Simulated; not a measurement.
Timings for CH7NOSi2: BLYP, CCSD(T) and more

CH7NOSi2 (SMILES N[SiH2][SiH2]C=O) has 12 atoms, and is taken here as neutral and with spin multiplicity 1. A run at the CCSD(T)/def2-TZVPP level (275 basis functions) finished in 4.2 min, on 4 threads of an Arm Neoverse V1. Every run below took under five minutes.

Neighbour distances include: Si–Si 2.35 Å, Si–N 1.72 Å, Si–C 1.93 Å, C–O 1.20 Å. Single points, computed with an electronic-structure code. Each one ran with 4 threads of an Arm Neoverse V1.

Method        Basis                       Energy (hartree)  Correlation energy (hartree)  HOMO–LUMO gap (eV)  Dipole (D)  Wall time  Notes
BLYP-D4       def2-TZVPP (275 functions)  −751.33075        –                             2.81                –           4.5 s
revPBE-D4     def2-TZVPP (275 functions)  −751.22006        –                             2.79                –           3.8 s
B97M-V        def2-TZVPP (275 functions)  −751.18439        –                             3.39                –           13 s
r²SCAN-D4     def2-TZVPP (275 functions)  −751.22037        –                             3.19                3.00        8.5 s      also forces
CAM-B3LYP-D4  def2-TZVPP (275 functions)  −751.31320        –                             7.84                –           8.0 s
HSE06-D4      def2-TZVPP (275 functions)  −750.91055        –                             4.47                –           6.0 s
PBE0-D4       def2-TZVPP (275 functions)  −750.93295        –                             5.25                –           6.0 s
PBE-QIDH      def2-TZVPP (275 functions)  −750.72747        –                             –                   –           11 s       13 frozen orbitals
MP2           def2-QZVPP (521 functions)  −750.14976        −0.90880                      –                   –           31 s       13 frozen orbitals
RPA@PBE       def2-TZVPP (275 functions)  −750.57762        −1.43347                      –                   –           8.0 s      13 frozen orbitals
CCSD(T)       def2-TZVPP (275 functions)  −750.14783        −0.93310                      –                   –           4.2 min    13 frozen orbitals

On like hardware and at like settings, PBE-QIDH/def2-TZVPP took about 2.4 times as long as BLYP-D4/def2-TZVPP, RPA@PBE/def2-TZVPP about 1.8 times and CCSD(T)/def2-TZVPP about 56 times. No ratio to BLYP-D4/def2-TZVPP is drawn for r²SCAN-D4/def2-TZVPP or MP2/def2-QZVPP, since the runs differ in settings.

The CCSD(T)/def2-TZVPP run was launched with:
    dft run in.yaml --threads 4 --pin off --events-out ev --progress --plain --max-ram 10444MiB

Each time is the wall time of a single run on a host shared with other jobs, which makes it rough. The program was a development build of December 2026, and later builds may differ in speed. Unless noted, its times include a search for a lower state from other starts. The results hold for the settings shown, and need not be converged.
